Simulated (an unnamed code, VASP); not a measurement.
What r²SCAN cost for NbHg2N3

The system is a crystal of composition NbHg2N3. A relaxation of cell and atoms at the r²SCAN+rVV10 level (6 atoms, 10×10×10 k mesh) took 2.4 min in the unnamed code, on 2 threads of an AMD EPYC 7R13 (Zen 3).

Starting cell: 6 atoms, space group Immm, edges of 7.087 Å, angles of 153.2°, 147.2° and 42.8°, 14.45 Å³ per atom. Relaxation of cell and atoms, computed with the unnamed code. Settings: plane waves to 500 eV with PAW; a 10×10×10 k mesh; no spin polarisation. r²SCAN+rVV10 took 2.4 min on 2 threads of an AMD EPYC 7R13 (Zen 3). Result: relaxed volume 14.49 Å³/atom, no gap.

The cell is the same as at the start above. Single point with forces, stress and fields on a grid, run with VASP 6.6.1. Settings: plane waves to 600 eV with PAW (Hg, N, Nb_sv); an 8×8×8 k mesh; no spin polarisation; PBEsol. Result: no gap, pressure 0.8 GPa, largest force 0.131 eV/Å.

The r²SCAN+rVV10 run was launched with:
    dft run input.yaml --threads 2 --pin off --max-ram 20275MiB --backend cpu --events-out ev --progress --plain --runs-dir out

Times are wall-clock times, each measured once on a shared host, where other jobs can slow it. The unnamed code was a development build of December 2026, and later builds may differ in speed. Results belong to these settings; their convergence is not shown here.
